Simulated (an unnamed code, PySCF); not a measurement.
# How long does PBE0 take for C5H9N3?

C5H9N3 (SMILES CCn1cnnc1C) has 17 atoms, and is taken here as neutral and with spin multiplicity 1. An NMR calculation at the PBE0/pcSseg-1 level (181 basis functions) took 25 s in PySCF, on 1 thread of an Arm Neoverse V2.

Neighbour distances: N–N 1.34 Å, C–N 1.30 to 1.44 Å, C–C 1.48 to 1.53 Å, C–H 1.07 to 1.09 Å. Single points, computed with the unnamed code. Each one ran with 4 threads of an AMD EPYC 9R45 (Zen 5).

| Method | Basis | Energy (hartree) | Notes |
| --- | --- | --- | --- |
| r²SCAN-D4 | def2-SVP (157 functions) | −359.71802 | no search from other starts |
| HF | STO-3G (49 functions) | −353.47991 |  |

Neighbour distances: N–N 1.34 Å, C–N 1.30 to 1.44 Å, C–C 1.48 to 1.53 Å, C–H 1.07 to 1.09 Å. NMR calculation with field gradients and fields on a grid, run with PySCF 2.14.0 (with in-house routines). Settings: pcSseg-1 (181 functions); density fitting. PBE0 took 25 s on 1 thread of an Arm Neoverse V2. Result: mean C shielding 112.7 ppm, mean H shielding 28.71 ppm, HOMO–LUMO gap 7.44 eV.

The r²SCAN-D4/def2-SVP run was launched with `dft run input.yaml --threads 4 --pin off --max-ram 7830MiB --events-out events.jsonl --progress --plain --runs-dir runs`.

Each time is the wall time of a single run on a shared host, where other jobs can slow it. Results belong to these settings; their convergence is not shown here.
